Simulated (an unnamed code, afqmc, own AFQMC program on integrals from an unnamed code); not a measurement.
How long does full CI take for BH?

BH has 2 atoms, and is taken here with a charge of −1 and with spin multiplicity 4, which need not be its ground state. A run at the full CI/aug-cc-pVDZ level (32 basis functions) took 34 s in the unnamed code, on 1 thread of an AMD EPYC.

Neighbour distances: B–H 1.21 Å. The geometry need not be a minimum. Single points, run with the unnamed code.

Method               Basis                       Energy (hartree)  Correlation energy (hartree)  Wall time  Hardware                                            Notes
PBE                  aug-cc-pVDZ (32 functions)  −25.22886         –                             2.3 s      1 thread, AMD EPYC                                  unrestricted
r²SCAN               aug-cc-pVDZ (32 functions)  −25.26262         –                             3.1 s      1 thread, AMD EPYC                                  unrestricted; also forces
HF                   aug-cc-pVDZ (32 functions)  −25.11128         –                             0.31 s     1 thread, AMD EPYC                                  unrestricted
B3LYP                aug-cc-pVDZ (32 functions)  −25.27408         –                             0.76 s     1 thread, AMD EPYC                                  unrestricted
BHLYP                aug-cc-pVDZ (32 functions)  −25.24853         –                             0.73 s     1 thread, AMD EPYC                                  unrestricted
ωB97X-V              aug-cc-pVDZ (32 functions)  −25.25139         –                             3.3 s      1 thread, AMD EPYC                                  unrestricted
PBE-QIDH             aug-cc-pVDZ (32 functions)  −25.22194         –                             1.9 s      1 thread, AMD EPYC                                  1 frozen orbital; unrestricted
MP2                  aug-cc-pVDZ (32 functions)  −25.17020         −0.05892                      0.42 s     1 thread, AMD EPYC                                  1 frozen orbital; unrestricted
RPA@PBE              aug-cc-pVDZ (32 functions)  −25.24892         −0.14548                      3.4 s      1 thread, AMD EPYC                                  1 frozen orbital; unrestricted
FIC-NEVPT4(SD)(5,7)  6-31++G** (25 functions)    −25.17492         –                             2.5 s      1 thread, AMD EPYC                                  frozen core; restricted open-shell; no search from other starts
CCSD(T)              aug-cc-pVDZ (32 functions)  −25.18884         −0.07756                      1.5 s      1 thread, AMD EPYC                                  1 frozen orbital; unrestricted
CCSD(T)              aug-cc-pVTZ (69 functions)  −25.20363         −0.08835                      8.6 s      1 thread, AMD EPYC 7R13 (Zen 3)                     1 frozen orbital; unrestricted; also forces
CCSDT                aug-cc-pVDZ (32 functions)  −25.19092         −0.07965                      44 s       1 thread, AMD EPYC                                  no frozen orbitals; unrestricted; also forces
CCSDT(Q)             aug-cc-pVDZ (32 functions)  −25.18961         −0.07833                      6.5 s      1 thread, AMD EPYC                                  1 frozen orbital; unrestricted
CCSDT(Q)             aug-cc-pVTZ (69 functions)  −25.20446         −0.08918                      8.0 s      1 × NVIDIA H100 + 2 threads, AMD EPYC 7R13 (Zen 3)  1 frozen orbital; unrestricted
full CI              aug-cc-pVDZ (32 functions)  −25.18961         –                             34 s       1 thread, AMD EPYC                                  1 frozen orbital; restricted open-shell

No ratio to PBE/aug-cc-pVDZ is drawn for the higher levels, because of different hardware or settings or searches for a lower state. The highest filled level lies above zero in at least one run, where the extra charge is then held only by the finite basis. CCSDT(Q)/aug-cc-pVTZ lies 0.83 millihartree below CCSD(T)/aug-cc-pVTZ.

Another geometry was used too. Neighbour distances: B–H 1.26 Å. Single point, computed with afqmc (an in-house AFQMC program). Settings: aug-cc-pVDZ (32 functions); unrestricted; 5 correlated electrons; integrals made beforehand. AFQMC/HF (phaseless, with the HF trial state; statistical error 0.68 millihartree) result: energy −25.18628 hartree.

The geometry is the same as just above. Single points, run with the unnamed code.

Method   Basis                       Energy (hartree)  Correlation energy (hartree)  Wall time  Hardware                                           Notes
PBE      aug-cc-pVDZ (32 functions)  −25.22830         –                             0.84 s     1 thread, Arm Neoverse V2                          unrestricted
CCSD(T)  def2-TZVPPD (54 functions)  −25.19607         −0.08590                      2.5 s      1 × NVIDIA H100 + 1 thread, AMD EPYC 7R13 (Zen 3)  1 frozen orbital; unrestricted
full CI  aug-cc-pVDZ (32 functions)  −25.18917         –                             18 s       1 × NVIDIA H100 + 1 thread, AMD EPYC 7R13 (Zen 3)  1 frozen orbital; restricted open-shell

No ratio to PBE/aug-cc-pVDZ is drawn for CCSD(T)/def2-TZVPPD or full CI/aug-cc-pVDZ, since the runs differ in hardware and settings. The highest filled level lies above zero in at least one run, where the extra charge is then held only by the finite basis.

The full CI/aug-cc-pVDZ (CPU) run was launched with:
    dft run in.yaml --threads 1 --pin off --events-out ev --progress --plain --max-ram 2393MiB

Times are wall-clock times, each measured once on a host shared with other jobs, which makes it rough. Other jobs may have used the GPU too. The times of the unnamed code are those of a development build of December 2026. Unless noted, its times include a search for a lower state from other starts. The results hold for the settings shown, and need not be converged.
